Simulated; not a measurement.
# YTiGeAs3 at 2 levels of theory: results, times and hardware

The system is a crystal of composition YTiGeAs3. A run at the r²SCAN level (6 atoms, 6×6×6 k mesh) needed 48 s, on 1 thread of an Intel Xeon at 2.7 GHz. Every run below took under five minutes.

Cell: 6 atoms, space group R3, edges of 5.148 Å, angles of 82.1°, 22.15 Å³ per atom. Single points with forces and stress, computed with an electronic-structure code. Settings: a 6×6×6 k mesh; no spin polarisation. Hardware for each run: 1 thread of an Intel Xeon at 2.7 GHz.

| Method | Basis | Gap (eV) | Pressure (GPa) | Largest force (eV/Å) | Wall time | Notes |
| --- | --- | --- | --- | --- | --- | --- |
| PBE | PAW, 420 eV | none | 0.0 | 0.003 | 2.6 min | also bands on a path, DOS, Bader charges, populations and fields on a grid |
| r²SCAN | PAW, 500 eV | none | −0.9 | 0.416 | 48 s |  |

No ratio is drawn from the two times, since the runs differ in settings.

The r²SCAN run was launched with `dft run input.yaml --threads 1 --pin off --max-ram 2560MiB --backend cpu --events-out ev --progress --plain --runs-dir out`.

Each time is the wall time of a single run on a host shared with other jobs, which makes it rough. The times of the program are those of a development build of December 2026. The results hold for the settings shown, and need not be converged.
